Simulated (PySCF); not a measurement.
Timings for La3: PBE, CAM-B3LYP and more

La3 has 3 atoms, and is taken here with a charge of −1 and with spin multiplicity 1. A run at the CAM-B3LYP level (96 basis functions) needed 6.5 s in PySCF, on 2 threads of an Arm Neoverse V1, building on an earlier run. Every run below took under a minute.

Neighbour distances: La–La 2.99 Å. Single points with forces, run with PySCF 2.14.0. Settings: La def2-SVP with ECP46 (96 functions); density fitting; started from an earlier run. Each one ran with 2 threads of an Arm Neoverse V1.

Method     Energy (hartree)  HOMO–LUMO gap (eV)  Wall time
PBE        −94.66356         0.34                5.3 s
M06-L      −94.54349         0.25                39 s
TPSS       −94.61139         0.34                7.3 s
CAM-B3LYP  −94.39629         2.67                6.5 s

No ratio to PBE is drawn for M06-L, TPSS or CAM-B3LYP, because of a start from an earlier run. The highest filled level lies above zero in at least one run, where the extra charge is then held only by the finite basis.

The CAM-B3LYP run was launched with:
    OMP_NUM_THREADS=2 python run.py

Times are wall-clock times, each measured once on a shared host, where other jobs can slow it. The results hold for the settings shown, and need not be converged.
